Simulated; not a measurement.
What PBE and CCSD(T) cost for W2Si5

W2Si5 has 7 atoms, and is taken here as neutral and with spin multiplicity 5, which need not be its ground state. A run at the CCSD(T)/def2-SVP level (154 basis functions) took 4.7 min, on 4 threads of an Arm Neoverse V2, building on an earlier run.

Neighbour distances: W–W 2.38 Å, W–Si 2.49 to 2.63 Å, Si–Si 2.40 to 2.46 Å. Single points, run with an electronic-structure code. Settings: unrestricted; no search from other starts; core potential; started from an earlier run. Each one ran with 4 threads of an Arm Neoverse V2.

Method      Basis                      Energy (hartree)  Correlation energy (hartree)  Wall time  Notes
PBE-D4      def2-TZVP (265 functions)  −1581.04961       –                             14 s
r²SCAN-D4   def2-TZVP (265 functions)  −1581.58639       –                             43 s
PBE0-D4     def2-TZVP (265 functions)  −1581.02499       –                             40 s
r²SCANh-D4  def2-TZVP (265 functions)  −1581.51920       –                             66 s
PBE-QIDH    def2-TZVP (265 functions)  −1580.33702       –                             68 s       25 frozen orbitals
MP2         def2-TZVP (265 functions)  −1578.67772       −1.42330                      29 s       25 frozen orbitals
CCSD(T)     def2-SVP (154 functions)   −1577.93999       −1.23229                      4.7 min    25 frozen orbitals

No ratio to PBE-D4/def2-TZVP is drawn for the higher levels, because of different settings or a start from an earlier run. ⟨S²⟩ of the unrestricted determinant reaches 7.07, against 6.00 for a pure spin state. The T1 diagnostic reaches 0.086, so coupled cluster is less dependable here than usual.

The CCSD(T)/def2-SVP run was launched with:
    dft run in.yaml --threads 4 --pin off --events-out ev --progress --plain --max-ram 4787MiB

Each time is the wall time of a single run on a shared host, where other jobs can slow it. The program was a development build of December 2026, and later builds may differ in speed. Results belong to these settings; their convergence is not shown here.
